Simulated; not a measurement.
# Timings for InGeSi2H: HF and r²SCAN

InGeSi2H has 5 atoms, and is taken here as neutral and with spin multiplicity 1. A run at the r²SCAN-D4/def2-SVP level (99 basis functions) needed 2.5 s, on 1 thread of an Intel Xeon 6975P-C (Granite Rapids). Every run below took under ten seconds.

Neighbour distances: In–Si 2.79 to 2.80 Å, Ge–Si 2.28 to 2.39 Å, Si–Si 2.77 Å, Si–H 1.51 Å. Single points, run with an electronic-structure code. Hardware for each run: 1 thread of an Intel Xeon 6975P-C (Granite Rapids).

| Method | Basis | Energy (hartree) | HOMO–LUMO gap (eV) | Wall time | Notes |
| --- | --- | --- | --- | --- | --- |
| r²SCAN-D4 | def2-SVP (99 functions) | −2846.24890 | 0.99 | 2.5 s | no search from other starts; core potential |
| HF | STO-3G (64 functions) | −8306.21973 | – | 1.9 s |  |

No ratio is drawn from the two times, since the runs differ in settings.

The r²SCAN-D4/def2-SVP run was launched with `dft run input.yaml --threads 1 --pin off --max-ram 2610MiB --events-out events.jsonl --progress --plain --runs-dir runs`.

Each time is the wall time of a single run on a host shared with other jobs, which makes it rough. The times of the program are those of a development build of December 2026. Unless noted, its times include a search for a lower state from other starts. The results hold for the settings shown, and need not be converged.
